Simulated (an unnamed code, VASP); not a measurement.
# TiAs: results and run times by method

The system is a crystal of composition TiAs. A relaxation of cell and atoms at the HSE06 level (4 atoms, 6×6×4 k mesh) finished in 2.3 min in the unnamed code, on one NVIDIA H100 GPU and 2 threads of an AMD EPYC 7R13 (Zen 3).

Starting cell: 4 atoms, space group P6_3/mmc, edges of 3.680, 3.680 and 6.024 Å, angles of 90°, 90° and 120°, 17.66 Å³ per atom. Relaxations of cell and atoms, computed with the unnamed code. Settings: no spin polarisation.

| Method | Basis | k mesh | Relaxed volume (Å³/atom) | Gap (eV) | Wall time | Hardware | Notes |
| --- | --- | --- | --- | --- | --- | --- | --- |
| PBE-D4 | PAW, 420 eV | 8×8×5 | 17.30 | none | 14 s | 1 thread, Intel Xeon at 2.3 GHz |  |
| RPBE | PAW, 420 eV | 8×8×5 | 18.20 | none | 13 s | 1 thread, Intel Xeon at 2.3 GHz |  |
| r²SCAN | PAW, 500 eV | 8×8×5 | 17.62 | none | 5.9 s | 2 threads, AMD EPYC 9R45 (Zen 5) |  |
| HSE06 | PAW, 420 eV | 6×6×4 | 17.30 | none | 2.3 min | 1 × NVIDIA H100 + 2 threads, AMD EPYC 7R13 (Zen 3) | also fields on a grid |
| PBE0 | PAW, 420 eV | 6×6×4 | 17.25 | none | 3.2 min | 1 × NVIDIA H100 + 2 threads, AMD EPYC 7R13 (Zen 3) |  |

No ratio to PBE-D4 is drawn for r²SCAN, HSE06 or PBE0, since the runs differ in hardware and settings.

The cell is the same as at the start above. Single points with forces and stress, computed with VASP 6.6.1. Settings: no spin polarisation.

| Method | Basis | k mesh | Gap (eV) | Pressure (GPa) |
| --- | --- | --- | --- | --- |
| PBE | PAW (As_GW, Ti_sv_GW), 500 eV | 4×4×2 | none | 0.7 |
| r²SCAN | PAW (As, Ti_sv), 550 eV | 6×6×4 | none | 0.1 |
| HF | PAW (As, Ti_sv), 400 eV | 4×4×3 | 3.82 | 6.5 |
| PBE0 | PAW (As, Ti_sv), 400 eV | 4×4×3 | none | −3.5 |

Each step of the PBE0 (VASP) run was launched with `mpirun -np 1 vasp_std > vasp.out`.

Times are wall-clock times, each measured once on a shared host, where other jobs can slow it. Other jobs may have used the GPU too. The times of the unnamed code are those of a development build of December 2026. Gaps are read on the k mesh, which can miss the band edges. The 4×4×2 and 4×4×3 meshes are coarse. The results hold for the settings shown, and need not be converged.
